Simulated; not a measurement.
GaGeH4F: results and run times by method

GaGeH4F has 7 atoms, and is taken here with a charge of +1 and with spin multiplicity 2. A run at the CCSD(T)/def2-TZVPP level (183 basis functions) finished in 5.5 s, on one NVIDIA H100 GPU and 2 threads of an AMD EPYC 7R13 (Zen 3). Every run below took under a minute.

Neighbour distances: Ga–Ge 2.44 Å, Ga–F 1.76 Å, Ge–H 1.54 Å, Ga–H 1.56 Å. Single points, computed with an electronic-structure code. Settings: unrestricted.

Method     Basis                       Energy (hartree)  Correlation energy (hartree)  Wall time  Hardware                                            Notes
PBE-D4     def2-TZVPP (183 functions)  −4103.12141       –                             4.6 s      2 threads, AMD EPYC 7R13 (Zen 3)
r²SCAN-D4  def2-TZVPP (183 functions)  −4103.76217       –                             9.0 s      2 threads, AMD EPYC 7R13 (Zen 3)
B3LYP-D4   def2-TZVPP (183 functions)  −4103.92796       –                             6.0 s      2 threads, AMD EPYC 7R13 (Zen 3)
PBE0-D4    def2-TZVPP (183 functions)  −4103.20686       –                             5.5 s      2 threads, AMD EPYC 7R13 (Zen 3)
ωB97M-V    def2-TZVPP (183 functions)  −4103.55438       –                             17 s       2 threads, AMD EPYC 7R13 (Zen 3)
B2PLYP     def2-TZVPP (183 functions)  −4103.02660       –                             14 s       2 threads, AMD EPYC 7R13 (Zen 3)                    19 frozen orbitals
MP2        def2-QZVPP (355 functions)  −4101.45449       −1.25094                      6.0 s      1 × NVIDIA H100 + 2 threads, AMD EPYC 7R13 (Zen 3)  19 frozen orbitals
CCSD(T)    def2-TZVPP (183 functions)  −4100.87441       −0.75969                      5.5 s      1 × NVIDIA H100 + 2 threads, AMD EPYC 7R13 (Zen 3)  19 frozen orbitals

No ratio to PBE-D4/def2-TZVPP is drawn for the higher levels, because of different hardware or settings or searches for a lower state.

The CCSD(T)/def2-TZVPP run was launched with:
    dft run in.yaml --threads 2 --pin off --events-out ev --progress --plain --max-ram 22528MiB --backend cuda --devices 0, --max-vram 18GiB

Times are wall-clock times, each measured once on a shared host, where other jobs can slow it. Other jobs may have used the GPU too. The program was a development build of December 2026, and later builds may differ in speed. Unless noted, its times include a search for a lower state from other starts. Results belong to these settings; their convergence is not shown here.
